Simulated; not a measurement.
# Sc2OsCu: results and run times by method

The system is a crystal of composition Sc2OsCu. A relaxation of cell and atoms at the r²SCAN level (4 atoms, 12×12×12 k mesh) needed 2.0 min, on 1 thread of an Arm Neoverse V1. Every run below took under five minutes.

Starting cell: 4 atoms, space group Fm-3m, edges of 4.549 Å, angles of 60°, 16.64 Å³ per atom. Relaxations of cell and atoms, run with an electronic-structure code. Settings: a 12×12×12 k mesh; no spin polarisation. Hardware for each run: 1 thread of an Arm Neoverse V1.
- PBE (plane waves to 420 eV with PAW): 40 s; relaxed volume 16.85 Å³/atom, no gap
- r²SCAN (plane waves to 500 eV with PAW): 2.0 min; relaxed volume 16.57 Å³/atom, no gap

No cost ratio is given, since the runs differ in settings.

The r²SCAN run was launched with `dft run input.yaml --threads 1 --pin off --max-ram 2560MiB --backend cpu --events-out ev --progress --plain --runs-dir out`.

Times are wall-clock times, each measured once on a shared host, where other jobs can slow it. The times of the program are those of a development build of December 2026. Results belong to these settings; their convergence is not shown here.
